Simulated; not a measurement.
# What PBE and r²SCAN cost for CaTi2N2

The system is a crystal of composition CaTi2N2. A run at the r²SCAN level (5 atoms, 12×12×4 k mesh) took 8.1 s, on 1 thread of an AMD EPYC 9R45 (Zen 5). Every run below took under a minute.

Cell: 5 atoms, space group P3m1, edges of 3.112, 3.112 and 7.959 Å, angles of 90°, 90° and 120°, 13.35 Å³ per atom. Single points with forces and stress, run with an electronic-structure code. Settings: a 12×12×4 k mesh; no spin polarisation. Each one ran with 1 thread of an AMD EPYC 9R45 (Zen 5).

| Method | Basis | Gap (eV) | Pressure (GPa) | Largest force (eV/Å) | Wall time | Notes |
| --- | --- | --- | --- | --- | --- | --- |
| PBE | PAW, 420 eV | none | 0.0 | 0.002 | 37 s | also bands on a path, DOS, Bader charges, populations and fields on a grid |
| r²SCAN | PAW, 500 eV | none | −1.8 | 0.117 | 8.1 s |  |

No ratio is drawn from the two times, since the runs differ in settings.

The r²SCAN run was launched with `dft run input.yaml --threads 1 --pin off --max-ram 2560MiB --backend cpu --events-out ev --progress --plain --runs-dir out`.

Times are wall-clock times, each measured once on a host shared with other jobs, which makes it rough. The program was a development build of December 2026, and later builds may differ in speed. Results belong to these settings; their convergence is not shown here.
